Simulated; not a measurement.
# How long does r²SCAN take for CH5NNaS?

CH5NNaS (SMILES CN[SH+][Na]) has 9 atoms, and is taken here with a charge of +1 and with spin multiplicity 1. A run at the r²SCAN-D4/def2-SVP level (86 basis functions) finished in 4.8 s, on 2 threads of an AMD EPYC (Zen 3). Every run below took under ten seconds.

Neighbour distances include: Na–S 2.89 Å, N–S 1.70 Å, C–N 1.45 Å, S–H 1.36 Å. Single points, run with an electronic-structure code. Each one ran with 2 threads of an AMD EPYC (Zen 3).

| Method | Basis | Energy (hartree) | Wall time | Notes |
| --- | --- | --- | --- | --- |
| r²SCAN-D4 | def2-SVP (86 functions) | −655.77810 | 4.8 s | no search from other starts |
| HF | STO-3G (33 functions) | −647.00952 | 0.84 s |  |

No ratio is drawn from the two times, since the runs differ in settings.

The r²SCAN-D4/def2-SVP run was launched with `dft run input.yaml --threads 2 --pin off --max-ram 4350MiB --events-out events.jsonl --progress --plain --runs-dir runs`.

Times are wall-clock times, each measured once on a host shared with other jobs, which makes it rough. The times of the program are those of a development build of December 2026. Unless noted, its times include a search for a lower state from other starts. Results belong to these settings; their convergence is not shown here.
